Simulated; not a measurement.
# C6H5N3: results and run times by method

C6H5N3 (SMILES Cc1cncnc1C#N) has 14 atoms, and is taken here as neutral and with spin multiplicity 1. A run at the CCSD(T)/def2-SVP level (151 basis functions) took 90 s, on 2 threads of an Arm Neoverse V2. Every run below took under five minutes.

Neighbour distances: C–N 1.16 to 1.34 Å, C–C 1.40 to 1.50 Å, C–H 1.10 Å. Single points, computed with an electronic-structure code. Hardware for each run: 2 threads of an Arm Neoverse V2.
- MP2 (def2-TZVPP, 349 functions; 9 frozen orbitals): 24 s; energy −395.10969 hartree, correlation energy −1.51609 hartree
- CCSD(T) (def2-SVP, 151 functions; 9 frozen orbitals): 90 s; energy −394.49033 hartree, correlation energy −1.33980 hartree

No cost ratio is given, since the runs differ in settings.

Another geometry was used too. Neighbour distances: C–N 1.14 to 1.33 Å, C–C 1.39 to 1.49 Å, C–H 1.08 to 1.09 Å. Single point, computed with an electronic-structure code. Settings: def2-SVP (151 functions); no search from other starts. r²SCAN-D4 took 3.9 s on 2 threads of an Arm Neoverse V2. Result: energy −395.35938 hartree, HOMO–LUMO gap 3.43 eV.

The CCSD(T)/def2-SVP run was launched with `dft run input.yaml --threads 2 --pin off --max-ram 5220MiB --events-out events.jsonl --progress --plain --runs-dir runs`.

Times are wall-clock times, each measured once on a host shared with other jobs, which makes it rough. The program was a development build of December 2026, and later builds may differ in speed. Unless noted, its times include a search for a lower state from other starts. Results belong to these settings; their convergence is not shown here.
